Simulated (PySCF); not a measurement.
# C3H3F2N at 2 levels of theory: results, times and hardware

C3H3F2N (SMILES C=NC=C(F)F) has 9 atoms, and is taken here as neutral and with spin multiplicity 1. An NMR calculation at the PBE0/pcSseg-1 level (117 basis functions) needed 5.8 s in PySCF, on 1 thread of an Arm Neoverse V2. Every run below took under a minute.

Neighbour distances: C–F 1.32 to 1.33 Å, C–N 1.26 to 1.38 Å, C–C 1.33 Å, C–H 1.08 to 1.09 Å. NMR calculations, computed with PySCF 2.14.0 (with in-house routines). Settings: density fitting. Each one ran with 1 thread of an Arm Neoverse V2.
- PBE0 (pcSseg-1, 117 functions; also field gradients): 5.8 s; mean C shielding 42.4 ppm, mean H shielding 24.81 ppm, HOMO–LUMO gap 6.10 eV
- ωB97X-D (Sadlej pVTZ, 171 functions): 13 s; mean C shielding 50.1 ppm, mean H shielding 24.89 ppm, HOMO–LUMO gap 9.51 eV

No ratio is drawn from the two times, since the runs differ in settings.

Times are wall-clock times, each measured once on a host shared with other jobs, which makes it rough. The results hold for the settings shown, and need not be converged.
